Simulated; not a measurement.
# The cost of calculations on Be3Se3

Be3Se3 has 6 atoms, and is taken here with a charge of −1 and with spin multiplicity 2. A run at the PBE0-D4/def2-TZVPD level (237 basis functions) finished in 29 s, on 4 threads of an Intel Xeon Platinum 8375C (Ice Lake). Every run below took under a minute.

Neighbour distances: Be–Se 2.03 to 2.04 Å. Single points, run with an electronic-structure code. Settings: def2-TZVPD (237 functions); unrestricted; no search from other starts. Each run used 4 threads of an Intel Xeon Platinum 8375C (Ice Lake).

| Method | Energy (hartree) | Wall time | Notes |
| --- | --- | --- | --- |
| PBE-D4 | −7248.05683 | 9.5 s | started from an earlier run |
| PBE0-D4 | −7248.30471 | 29 s |  |
| r²SCANh-D4 | −7249.16156 | 32 s | started from an earlier run |

No ratio to PBE-D4 is drawn for PBE0-D4 or r²SCANh-D4, because of different settings or a start from an earlier run. The highest filled level lies above zero in at least one run, where the extra charge is then held only by the finite basis.

Neighbour distances at the start: Be–Se 2.08 Å. Geometry optimisation, run with an electronic-structure code. Settings: def2-SVPD (159 functions); unrestricted; no search from other starts. r²SCAN-D4 took 54 s on 4 threads of an Arm Neoverse V2. Result: energy −7248.27648 hartree.

The PBE0-D4/def2-TZVPD run was launched with `dft run in.yaml --threads 4 --pin off --events-out ev --progress --plain --max-ram 4787MiB`.

Times are wall-clock times, each measured once on a host shared with other jobs, which makes it rough. The program was a development build of December 2026, and later builds may differ in speed. Results belong to these settings; their convergence is not shown here.
